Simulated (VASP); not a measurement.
RuCoO3: results and run times by method

The system is a crystal of composition RuCoO3. A run at the r²SCAN level (5 atoms, 10×10×10 k mesh) needed 2.6 min in VASP, with 1 MPI rank on an Intel Xeon Platinum 8375C (Ice Lake). Every run below took under ten minutes.

Cell: 5 atoms, space group Pm-3m, edges of 3.437 Å, angles of 90°, 8.12 Å³ per atom. Single points, computed with VASP 6.6.1. Settings: plane waves to 520 eV with PAW (Co, O, Ru_pv).

Method  k mesh         Gap (eV)  Pressure (GPa)  Wall time  Hardware                                          Notes
PBEsol  5×5×5 shifted  none      54.4            5.6 min    1 MPI rank, Intel Xeon 6975P-C (Granite Rapids)   noncollinear spin; also populations
r²SCAN  10×10×10       none      54.7            2.6 min    1 MPI rank, Intel Xeon Platinum 8375C (Ice Lake)  no spin polarisation

No cost ratio is given, since the runs differ in hardware and settings. The time of r²SCAN includes a first step with PBE, which took 39 s.

Each step of the r²SCAN run was launched with:
    mpirun -np 1 vasp_std > vasp.out

Each time is the wall time of a single run on a shared host, where other jobs can slow it. Results belong to these settings; their convergence is not shown here.
